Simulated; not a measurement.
# Timings for LaRh2: PBE and r²SCAN

The system is a crystal of composition LaRh2. A relaxation of cell and atoms at the r²SCAN level (6 atoms, 8×8×8 k mesh) finished in 57 s, on 1 thread of an Intel Xeon 6975P-C (Granite Rapids).

Starting cell: 6 atoms, space group Fd-3m, edges of 5.414 Å, angles of 60°, 18.70 Å³ per atom. Relaxations of cell and atoms, computed with an electronic-structure code. Settings: an 8×8×8 k mesh; no spin polarisation.
- PBE (plane waves to 420 eV with PAW): 30 s on 1 thread of an Intel Xeon Platinum 8488C (Sapphire Rapids); relaxed volume 19.02 Å³/atom, no gap
- r²SCAN (plane waves to 500 eV with PAW): 57 s on 1 thread of an Intel Xeon 6975P-C (Granite Rapids); relaxed volume 18.66 Å³/atom, no gap

No cost ratio is given, since the runs differ in hardware and settings.

The r²SCAN run was launched with `dft run input.yaml --threads 1 --pin off --max-ram 2560MiB --backend cpu --events-out ev --progress --plain --runs-dir out`.

Times are wall-clock times, each measured once on a shared host, where other jobs can slow it. The program was a development build of December 2026, and later builds may differ in speed. Results belong to these settings; their convergence is not shown here.
